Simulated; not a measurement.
# C2H9GaSeSi: results and run times by method

C2H9GaSeSi has 14 atoms, and is taken here with a charge of +1 and with spin multiplicity 2. A run at the LC-ωPBE/cc-pVDZ level (145 basis functions) finished in 8.5 s, on 4 threads of an Arm Neoverse V2. Every run below took under a minute.

Neighbour distances include: Ga–Se 2.33 Å, Si–Se 2.28 Å, Ga–C 1.96 Å, Si–C 1.87 Å. Single points, run with an electronic-structure code. Hardware for each run: 4 threads of an Arm Neoverse V2.
- wPBEh (x2c-TZVPPall, 326 functions; unrestricted; no search from other starts; also forces): 18 s; energy −4744.57251 hartree
- LC-ωPBE (cc-pVDZ, 145 functions; restricted open-shell): 8.5 s; energy −4696.48529 hartree

No ratio is drawn from the two times, since the runs differ in settings.

The LC-ωPBE/cc-pVDZ run was launched with `dft run in.yaml --threads 4 --pin off --events-out ev --progress --plain --max-ram 10444MiB`.

Times are wall-clock times, each measured once on a host shared with other jobs, which makes it rough. The times of the program are those of a development build of December 2026. Unless noted, its times include a search for a lower state from other starts. Results belong to these settings; their convergence is not shown here.
